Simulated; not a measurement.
# What HF and r²SCAN cost for C3H9AlO2

C3H9AlO2 has 15 atoms, and is taken here as neutral and with spin multiplicity 1. A run at the r²SCAN-D4/def2-SVP level (133 basis functions) needed 5.1 s, on 2 threads of an AMD EPYC (Zen 3). Every run below took under ten seconds.

Neighbour distances include: Al–O 1.81 Å, Al–C 1.99 to 2.03 Å, C–O 1.37 to 1.60 Å, Al–H 1.54 Å. Single points, run with an electronic-structure code. Each run used 2 threads of an AMD EPYC (Zen 3).
- r²SCAN-D4 (def2-SVP, 133 functions; no search from other starts): 5.1 s; energy −512.12433 hartree, HOMO–LUMO gap 5.80 eV
- HF (STO-3G, 43 functions): 0.56 s; energy −504.15631 hartree

No ratio is drawn from the two times, since the runs differ in settings.

The r²SCAN-D4/def2-SVP run was launched with `dft run input.yaml --threads 2 --pin off --max-ram 5220MiB --events-out events.jsonl --progress --plain --runs-dir runs`.

Times are wall-clock times, each measured once on a shared host, where other jobs can slow it. The times of the program are those of a development build of December 2026. Unless noted, its times include a search for a lower state from other starts. Results belong to these settings; their convergence is not shown here.
